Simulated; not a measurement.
# Timings for Al4Sb4H14: PBE, PBE0 and more

Al4Sb4H14 has 22 atoms, and is taken here with a charge of −1 and with spin multiplicity 2. A run at the PBE0-D4/def2-SVP level (246 basis functions) finished in 67 s, on 4 threads of an Arm Neoverse V1. Every run below took under five minutes.

Neighbour distances: Al–Sb 2.70 to 2.78 Å, Sb–H 1.71 to 1.72 Å, Al–H 1.60 Å. Single points, run with an electronic-structure code. Settings: def2-SVP (246 functions); unrestricted; no search from other starts; core potential. Each one ran with 4 threads of an Arm Neoverse V1.

| Method | Energy (hartree) | Wall time | Notes |
| --- | --- | --- | --- |
| PBE-D4 | −1938.33172 | 45 s | started from an earlier run |
| revPBE-D4 | −1938.93552 | 48 s | started from an earlier run |
| PBE0-D4 | −1938.49614 | 67 s |  |

No ratio to PBE-D4 is drawn for PBE0-D4, since the runs differ in settings. The highest filled level lies above zero in at least one run, where the extra charge is then held only by the finite basis.

The PBE0-D4 run was launched with `dft run in.yaml --threads 4 --pin off --events-out ev --progress --plain --max-ram 6963MiB`.

Times are wall-clock times, each measured once on a shared host, where other jobs can slow it. The times of the program are those of a development build of December 2026. Results belong to these settings; their convergence is not shown here.
